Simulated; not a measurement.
What PBE and CCSD(T) cost for CHBO2

CHBO2 has 5 atoms, and is taken here with a charge of +1 and with spin multiplicity 2. A run at the CCSD(T)/def2-TZVPP level (138 basis functions) needed 50 s, on 2 threads of an AMD EPYC 7B13 (Zen 3). Every run below took under a minute.

Neighbour distances: C–O 1.12 Å, B–O 1.20 Å, B–H 1.17 Å. No bond of normal length joins CO and BHO, which come within 3.21 Å. Single points, run with an electronic-structure code. Settings: unrestricted. Each one ran with 2 threads of an AMD EPYC 7B13 (Zen 3).

Method     Basis                       Energy (hartree)  Correlation energy (hartree)  Wall time  Notes
PBE-D4     def2-TZVPP (138 functions)  −213.41816        –                             3.6 s
r²SCAN-D4  def2-TZVPP (138 functions)  −213.54047        –                             6.0 s
B3LYP-D4   def2-TZVPP (138 functions)  −213.66091        –                             5.0 s
PBE0-D4    def2-TZVPP (138 functions)  −213.40005        –                             4.3 s
ωB97M-V    def2-TZVPP (138 functions)  −213.58353        –                             13 s
B2PLYP     def2-TZVPP (138 functions)  −213.49317        –                             9.0 s      4 frozen orbitals
MP2        def2-QZVPP (258 functions)  −213.23613        −0.64852                      34 s       4 frozen orbitals
CCSD(T)    def2-TZVPP (138 functions)  −213.22930        −0.65209                      50 s       4 frozen orbitals

No ratio to PBE-D4/def2-TZVPP is drawn for the higher levels, because of different settings or searches for a lower state.

The CCSD(T)/def2-TZVPP run was launched with:
    dft run in.yaml --threads 2 --pin off --events-out ev --progress --plain --max-ram 4352MiB

Times are wall-clock times, each measured once on a host shared with other jobs, which makes it rough. The program was a development build of December 2026, and later builds may differ in speed. Unless noted, its times include a search for a lower state from other starts. The results hold for the settings shown, and need not be converged.
